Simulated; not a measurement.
# How long does r²SCAN take for CH6BKSi?

CH6BKSi has 10 atoms, and is taken here as neutral and with spin multiplicity 1. A run at the r²SCAN-D4/def2-SVP level (100 basis functions) took 3.9 s, on 2 threads of an Arm Neoverse V2. Every run below took under ten seconds.

Neighbour distances include: K–Si 3.15 Å, K–C 2.93 Å, K–B 2.84 Å, B–Si 1.97 Å. Single points, computed with an electronic-structure code. Each one ran with 2 threads of an Arm Neoverse V2.
- r²SCAN-D4 (def2-SVP, 100 functions; no search from other starts): 3.9 s; energy −955.45744 hartree
- HF (STO-3G, 38 functions): 0.14 s; energy −943.73367 hartree

No ratio is drawn from the two times, since the runs differ in settings.

The r²SCAN-D4/def2-SVP run was launched with `dft run input.yaml --threads 2 --pin off --max-ram 4350MiB --events-out events.jsonl --progress --plain --runs-dir runs`.

Times are wall-clock times, each measured once on a host shared with other jobs, which makes it rough. The times of the program are those of a development build of December 2026. Unless noted, its times include a search for a lower state from other starts. Results belong to these settings; their convergence is not shown here.
